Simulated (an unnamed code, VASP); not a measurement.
# How long does HSE06 take for Hg3Cd3Te6?

The system is an interface cell of composition Hg3Cd3Te6. A run at the HSE06 level (12 atoms, 4×3×1 k mesh) finished in 9.2 s in the unnamed code, on one NVIDIA GB200 GPU and 8 threads of an Arm Neoverse V2.

Cell: 12 atoms, edges of 4.589, 6.489 and 13.821 Å, angles of 90°. Single point with forces, populations and analysis of states, computed with the unnamed code. Settings: plane waves to 420 eV with PAW; a 4×3×1 k mesh; no spin polarisation. HSE06 took 9.2 s on one NVIDIA GB200 GPU and 8 threads of an Arm Neoverse V2. Result: gap 0.67 eV, largest force 0.058 eV/Å.

Another structure of this composition, at the start: 12 atoms, edges of 4.636, 4.636 and 27.855 Å, angles of 120°, 60° and 120°. Relaxation of the atoms and part of the cell, run with the unnamed code. Further output: populations and fields on a grid. Settings: plane waves to 500 eV with PAW; a 9×9×2 k mesh; no spin polarisation. r²SCAN took 14 min on 4 threads of an Arm Neoverse V1. Result: gap 0.09 eV.

Cell: 12 atoms, edges of 4.589, 6.489 and 13.821 Å, angles of 90°. Single point with forces, stress and fields on a grid, computed with VASP 6.6.1. Settings: plane waves to 400 eV with PAW (Cd, Hg, Te); a 6×4×2 k mesh; no spin polarisation; PBEsol. Result: gap 0.02 eV, largest force 0.006 eV/Å.

The HSE06 run was launched with `dft run in.yaml --threads 8 --pin off --max-ram 118750MiB --runs-dir r --events-out ev --progress --plain --backend cuda --devices 0, --max-vram 170GiB`.

Each time is the wall time of a single run on a host shared with other jobs, which makes it rough. Other jobs may have used the GPU too. The times of the unnamed code are those of a development build of December 2026. Gaps lie between the cell's highest filled and lowest empty level on the k mesh. The results hold for the settings shown, and need not be converged.
